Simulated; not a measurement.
# How long does r²SCAN take for SnSi2H2F?

SnSi2H2F (SMILES [F][Sn+]=[Si]=[SiH2]) has 6 atoms, and is taken here with a charge of +1 and with spin multiplicity 1. A run at the r²SCAN-D4/def2-SVP level (86 basis functions) finished in 5.1 s, on 1 thread of an AMD EPYC (Zen 3). Every run below took under ten seconds.

Neighbour distances: Sn–Si 2.64 Å, Sn–F 2.06 Å, Si–Si 2.27 Å, Si–H 1.47 Å. Single points, computed with an electronic-structure code. Each run used 1 thread of an AMD EPYC (Zen 3).

| Method | Basis | Energy (hartree) | HOMO–LUMO gap (eV) | Wall time | Notes |
| --- | --- | --- | --- | --- | --- |
| r²SCAN-D4 | def2-SVP (86 functions) | −893.72941 | 1.06 | 5.1 s | no search from other starts; core potential |
| HF | STO-3G (52 functions) | −6633.39653 | – | 3.3 s |  |

No cost ratio is given, since the runs differ in settings.

The r²SCAN-D4/def2-SVP run was launched with `dft run input.yaml --threads 1 --pin off --max-ram 2610MiB --events-out events.jsonl --progress --plain --runs-dir runs`.

Each time is the wall time of a single run on a host shared with other jobs, which makes it rough. The program was a development build of December 2026, and later builds may differ in speed. Unless noted, its times include a search for a lower state from other starts. The results hold for the settings shown, and need not be converged.
